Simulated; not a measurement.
# What PBE and HSE06 cost for In63P63S

The system is a supercell of composition In63P63S with a charge of −2 per cell. A run at the HSE06 level (127 atoms, 1×1×1 k mesh) needed 58 s, on one NVIDIA H100 GPU and 4 threads of an AMD EPYC 7R13 (Zen 3), building on an earlier run. Every run below took under a minute.

Cell: 127 atoms, edges of 16.711 Å, angles of 60°, 25.98 Å³ per atom. Single points with forces, computed with an electronic-structure code. Settings: no spin polarisation. Each run used one NVIDIA H100 GPU and 4 threads of an AMD EPYC 7R13 (Zen 3).

| Method | Basis | k mesh | Gap (eV) | Largest force (eV/Å) | Wall time | Notes |
| --- | --- | --- | --- | --- | --- | --- |
| PBE | PAW (an earlier set), 420 eV | 2×2×2 shifted | 0.92 | 0.128 | 48 s | started from an earlier run; also populations and analysis of states |
| r²SCAN | PAW (an earlier set), 500 eV | 2×2×2 shifted | 1.23 | 0.193 | 20 s |  |
| HSE06 | PAW (an earlier set), 420 eV | 1×1×1 | 1.17 | 0.367 | 58 s | started from an earlier run; also populations and analysis of states |

No ratio to PBE is drawn for r²SCAN or HSE06, since the runs differ in settings.

Times are wall-clock times, each measured once on a shared host, where other jobs can slow it. Other jobs may have used the GPU too. The times of the program are those of a development build of December 2026. Gaps lie between the cell's highest filled and lowest empty level on the k mesh. Results belong to these settings; their convergence is not shown here.
